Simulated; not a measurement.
# LiVSiO5: results and run times by method

The system is a crystal of composition LiVSiO5. A run at the r²SCAN level (16 atoms, 5×4×4 k mesh) took 72 s, on 1 thread of an Arm Neoverse V2. Every run below took under five minutes.

Cell: 16 atoms, space group P2_1/m, edges of 4.605, 6.167 and 6.346 Å, angles of 90°, 94° and 90°, 11.24 Å³ per atom. Single points with forces, stress, populations and field gradients, computed with an electronic-structure code. Settings: a 5×4×4 k mesh; no spin polarisation. Hardware for each run: 1 thread of an Arm Neoverse V2.

| Method | Basis | Gap (eV) | Pressure (GPa) | Largest force (eV/Å) | Wall time |
| --- | --- | --- | --- | --- | --- |
| PBE | PAW, 420 eV | 1.96 | 4.1 | 0.495 | 40 s |
| r²SCAN | PAW, 500 eV | 2.24 | −1.2 | 0.879 | 72 s |

No ratio is drawn from the two times, since the runs differ in settings.

The r²SCAN run was launched with `dft run input.yaml --threads 1 --pin off --max-ram 2560MiB --backend cpu --events-out ev --progress --plain --runs-dir out`.

Times are wall-clock times, each measured once on a shared host, where other jobs can slow it. The times of the program are those of a development build of December 2026. Gaps are read on the k mesh, which can miss the band edges. The results hold for the settings shown, and need not be converged.
